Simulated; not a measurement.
How long does r²SCAN take for C5H3NSe?

C5H3NSe (SMILES C#Cc1c[se]cn1) has 10 atoms, and is taken here as neutral and with spin multiplicity 1. A run at the r²SCAN-D4/def2-SVP level (131 basis functions) took 1.6 s, on 4 threads of an Arm Neoverse V2. Every run below took under ten seconds.

Neighbour distances: C–Se 1.85 to 1.89 Å, C–N 1.27 to 1.36 Å, C–C 1.20 to 1.41 Å, C–H 1.05 to 1.08 Å. Single points, computed with an electronic-structure code. Hardware for each run: 4 threads of an Arm Neoverse V2.

Method     Basis                     Energy (hartree)  Wall time  Notes
r²SCAN-D4  def2-SVP (131 functions)  −2647.92789       1.6 s      no search from other starts
HF         STO-3G (51 functions)     −2615.93960       0.18 s

No cost ratio is given, since the runs differ in settings.

The r²SCAN-D4/def2-SVP run was launched with:
    dft run input.yaml --threads 4 --pin off --max-ram 7830MiB --events-out events.jsonl --progress --plain --runs-dir runs

Times are wall-clock times, each measured once on a shared host, where other jobs can slow it. The program was a development build of December 2026, and later builds may differ in speed. Unless noted, its times include a search for a lower state from other starts. Results belong to these settings; their convergence is not shown here.
